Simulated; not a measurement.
# What HF and r²SCAN cost for Si2H3O2Cl

Si2H3O2Cl (SMILES O[SiH2][O+]=[Si]Cl) has 8 atoms, and is taken here with a charge of +1 and with spin multiplicity 2. A run at the r²SCAN-D4/def2-SVP level (97 basis functions) needed 2.2 s, on 2 threads of an Intel Xeon Platinum 8375C (Ice Lake).

Neighbour distances: Si–Cl 1.96 Å, Si–O 1.55 to 1.78 Å, Si–H 1.44 to 1.45 Å, O–H 0.96 Å. Single points, computed with an electronic-structure code. Settings: unrestricted. Each one ran with 2 threads of an Intel Xeon Platinum 8375C (Ice Lake).
- r²SCAN-D4 (def2-SVP, 97 functions; no search from other starts): 2.2 s; energy −1190.65723 hartree
- HF (STO-3G, 40 functions): 0.30 s; energy −1175.08319 hartree

No cost ratio is given, since the runs differ in settings.

The r²SCAN-D4/def2-SVP run was launched with `dft run input.yaml --threads 2 --pin off --max-ram 4350MiB --events-out events.jsonl --progress --plain --runs-dir runs`.

Times are wall-clock times, each measured once on a shared host, where other jobs can slow it. The program was a development build of December 2026, and later builds may differ in speed. Unless noted, its times include a search for a lower state from other starts. Results belong to these settings; their convergence is not shown here.
